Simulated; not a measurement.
What PBE and r²SCAN cost for LuNi4Au

The system is a periodic cell of composition LuNi4Au. A run at the r²SCAN level (24 atoms, 3×3×3 k mesh) took 99 s, on 8 threads of an Arm Neoverse V2. Every run below took under five minutes.

Cell: 24 atoms, space group F-43m, edges of 6.926 Å, angles of 90°, 13.84 Å³ per atom. Single point with forces, stress and fields on a grid, computed with an electronic-structure code. Settings: plane waves to 420 eV with PAW; a 4×4×4 k mesh; no spin polarisation. PBE took 29 s on 8 threads of an Arm Neoverse V1. Result: no gap, pressure 0.0 GPa.

Another cell: 24 atoms, space group F-43m, edges of 6.856 Å, angles of 90°, 13.43 Å³ per atom. Single point with forces, stress and populations, computed with an electronic-structure code. Settings: plane waves to 500 eV with PAW; a 3×3×3 k mesh; spin-polarised. r²SCAN took 99 s on 8 threads of an Arm Neoverse V2. Result: no gap, pressure −0.5 GPa, largest force 0.061 eV/Å, net moment 3.29 μB.

The r²SCAN run was launched with:
    dft run input.yaml --threads 8 --pin off --max-ram 14336MiB --backend cpu --events-out ev --progress --plain --runs-dir out

Each time is the wall time of a single run on a host shared with other jobs, which makes it rough. The program was a development build of December 2026, and later builds may differ in speed. Some runs may not have reached the lowest state. The results hold for the settings shown, and need not be converged.
